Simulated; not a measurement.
# The cost of calculations on BGe2H4Cl

BGe2H4Cl has 8 atoms, and is taken here as neutral and with spin multiplicity 1. A run at the r²SCAN-D4/def2-SVP level (116 basis functions) needed 2.2 s, on 2 threads of an Arm Neoverse V2. Every run below took under ten seconds.

Neighbour distances: Ge–Ge 2.53 Å, Ge–Cl 2.37 to 2.38 Å, B–Ge 2.36 to 2.37 Å, B–H 1.18 to 1.21 Å. No bond of normal length joins BGe2H3Cl and H, which come within 1.99 Å. Single points, run with an electronic-structure code. Each run used 2 threads of an Arm Neoverse V2.

| Method | Basis | Energy (hartree) | Wall time | Notes |
| --- | --- | --- | --- | --- |
| r²SCAN-D4 | def2-SVP (116 functions) | −4640.71810 | 2.2 s | no search from other starts |
| HF | STO-3G (54 functions) | −4584.69719 | 0.32 s |  |

No ratio is drawn from the two times, since the runs differ in settings.

The r²SCAN-D4/def2-SVP run was launched with `dft run input.yaml --threads 2 --pin off --max-ram 4350MiB --events-out events.jsonl --progress --plain --runs-dir runs`.

Times are wall-clock times, each measured once on a host shared with other jobs, which makes it rough. The times of the program are those of a development build of December 2026. Unless noted, its times include a search for a lower state from other starts. The results hold for the settings shown, and need not be converged.
